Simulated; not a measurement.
# CH9BSSi2 at 11 levels of theory: results, times and hardware

CH9BSSi2 (SMILES BCS[SiH2][SiH3]) has 14 atoms, and is taken here as neutral and with spin multiplicity 1. A run at the CCSD(T)/def2-TZVPP level (314 basis functions) took 14 min, on 4 threads of an Arm Neoverse V1.

Neighbour distances include: Si–S 2.13 Å, Si–Si 2.34 Å, C–S 1.82 Å, B–C 1.55 Å. Single points, run with an electronic-structure code. Each run used 4 threads of an Arm Neoverse V1.

| Method | Basis | Energy (hartree) | Correlation energy (hartree) | HOMO–LUMO gap (eV) | Dipole (D) | Wall time | Notes |
| --- | --- | --- | --- | --- | --- | --- | --- |
| LDA | def2-TZVPP (314 functions) | −1041.16933 | – | 2.78 | – | 2.0 s |  |
| BLYP-D4 | def2-TZVPP (314 functions) | −1045.55198 | – | 2.96 | – | 3.4 s |  |
| B97M-V | def2-TZVPP (314 functions) | −1045.35346 | – | 3.65 | – | 14 s |  |
| r²SCAN-D4 | def2-TZVPP (314 functions) | −1045.46356 | – | 3.62 | 1.42 | 7.0 s | also forces |
| HSE06-D4 | def2-TZVPP (314 functions) | −1045.09767 | – | 4.38 | – | 5.5 s |  |
| PBE0-D4 | def2-TZVPP (314 functions) | −1045.12420 | – | 5.16 | – | 5.5 s |  |
| r²SCAN0-D4 | def2-TZVPP (314 functions) | −1045.45108 | – | 5.56 | – | 8.0 s |  |
| B2PLYP | def2-TZVPP (314 functions) | −1045.14451 | – | – | – | 9.0 s | 17 frozen orbitals |
| MP2 | def2-QZVPP (594 functions) | −1044.02770 | −0.75491 | – | – | 36 s | 17 frozen orbitals |
| RPA@PBE | def2-TZVPP (314 functions) | −1044.47631 | −1.30387 | – | – | 8.0 s | 17 frozen orbitals |
| CCSD(T) | def2-TZVPP (314 functions) | −1044.05582 | −0.81533 | – | – | 14 min | 17 frozen orbitals |

With matching settings and hardware, B2PLYP/def2-TZVPP took about 4.4 times as long as LDA/def2-TZVPP, RPA@PBE/def2-TZVPP about 3.9 times and CCSD(T)/def2-TZVPP about 410 times. No ratio to LDA/def2-TZVPP is drawn for r²SCAN-D4/def2-TZVPP or MP2/def2-QZVPP, since the runs differ in settings.

The CCSD(T)/def2-TZVPP run was launched with `dft run in.yaml --threads 4 --pin off --events-out ev --progress --plain --max-ram 10444MiB`.

Each time is the wall time of a single run on a host shared with other jobs, which makes it rough. The times of the program are those of a development build of December 2026. Unless noted, its times include a search for a lower state from other starts. The results hold for the settings shown, and need not be converged.
